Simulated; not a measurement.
# C5H4BF3S: results and run times by method

C5H4BF3S (SMILES FC(F)(F)C1=CC=CB1S) has 14 atoms, and is taken here as neutral and with spin multiplicity 1. A run at the CCSD(T)/def2-SVP level (164 basis functions) finished in 5.3 min, on 2 threads of an Arm Neoverse N1.

Neighbour distances include: B–S 1.77 Å, C–F 1.34 Å, C–C 1.35 to 1.49 Å, B–C 1.58 Å. Single points, computed with an electronic-structure code. Each one ran with 2 threads of an Arm Neoverse N1.
- MP2 (def2-TZVPP, 377 functions; 14 frozen orbitals): 62 s; energy −914.21401 hartree, correlation energy −1.77992 hartree
- CCSD(T) (def2-SVP, 164 functions; 14 frozen orbitals): 5.3 min; energy −913.18650 hartree, correlation energy −1.49818 hartree

No ratio is drawn from the two times, since the runs differ in settings.

Another geometry was used too. Neighbour distances include: B–S 1.75 Å, C–F 1.34 to 1.35 Å, C–C 1.34 to 1.49 Å, B–C 1.57 to 1.58 Å. Single point, run with an electronic-structure code. Settings: def2-SVP (164 functions); no search from other starts. r²SCAN-D4 took 8.4 s on 2 threads of an Arm Neoverse N1. Result: energy −914.72727 hartree, HOMO–LUMO gap 2.38 eV.

The CCSD(T)/def2-SVP run was launched with `dft run input.yaml --threads 2 --pin off --max-ram 5220MiB --events-out events.jsonl --progress --plain --runs-dir runs`.

Each time is the wall time of a single run on a shared host, where other jobs can slow it. The program was a development build of December 2026, and later builds may differ in speed. Unless noted, its times include a search for a lower state from other starts. The results hold for the settings shown, and need not be converged.
